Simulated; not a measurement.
# How long does r²SCAN take for NbGaF4?

The system is a crystal of composition NbGaF4. A run at the r²SCAN level (12 atoms, 6×6×8 k mesh) took 39 s, on 1 thread of an AMD EPYC 9R45 (Zen 5). Every run below took under five minutes.

Cell: 12 atoms, space group Cmcm, edges of 6.432, 6.432 and 5.412 Å, angles of 90°, 90° and 93.5°, 18.62 Å³ per atom. Single points with forces and stress, run with an electronic-structure code. Settings: a 6×6×8 k mesh; no spin polarisation. Each one ran with 1 thread of an AMD EPYC 9R45 (Zen 5).

| Method | Basis | Gap (eV) | Pressure (GPa) | Largest force (eV/Å) | Wall time | Notes |
| --- | --- | --- | --- | --- | --- | --- |
| PBE | PAW, 420 eV | 0.37 | 0.0 | 0.002 | 1.8 min | also bands on a path, DOS, populations and fields on a grid |
| r²SCAN | PAW, 500 eV | 0.46 | −2.4 | 0.296 | 39 s |  |

No ratio is drawn from the two times, since the runs differ in settings.

The r²SCAN run was launched with `dft run input.yaml --threads 1 --pin off --max-ram 2560MiB --backend cpu --events-out ev --progress --plain --runs-dir out`.

Each time is the wall time of a single run on a shared host, where other jobs can slow it. The times of the program are those of a development build of December 2026. Gaps are read on the k mesh, which can miss the band edges. The results hold for the settings shown, and need not be converged.
